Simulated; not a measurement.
# Timings for Au3Al: PBE and r²SCAN

The system is a crystal of composition Au3Al. A relaxation of cell and atoms at the r²SCAN level (4 atoms, 6×6×6 k mesh) finished in 32 s, on 1 thread of an Arm Neoverse V2.

Starting cell: 4 atoms, space group Pm-3m, edges of 3.698 Å, angles of 90°, 12.65 Å³ per atom. Relaxation of cell and atoms, run with an electronic-structure code. Settings: plane waves to 500 eV with PAW; a 6×6×6 k mesh; no spin polarisation. r²SCAN took 32 s on 1 thread of an Arm Neoverse V2. Result: relaxed volume 16.80 Å³/atom, no gap.

Starting cell: 4 atoms, space group Pm-3m, edges of 4.114 Å, angles of 90°, 17.41 Å³ per atom. Relaxation of cell and atoms, computed with an electronic-structure code. Settings: plane waves to 420 eV with PAW; a 12×12×12 k mesh; no spin polarisation. PBE took 44 s on 1 thread of an Arm Neoverse V2. Result: relaxed volume 17.26 Å³/atom, no gap.

The r²SCAN run was launched with `dft run input.yaml --threads 1 --pin off --max-ram 2560MiB --backend cpu --events-out ev --progress --plain --runs-dir out`.

Times are wall-clock times, each measured once on a host shared with other jobs, which makes it rough. The program was a development build of December 2026, and later builds may differ in speed. Results belong to these settings; their convergence is not shown here.
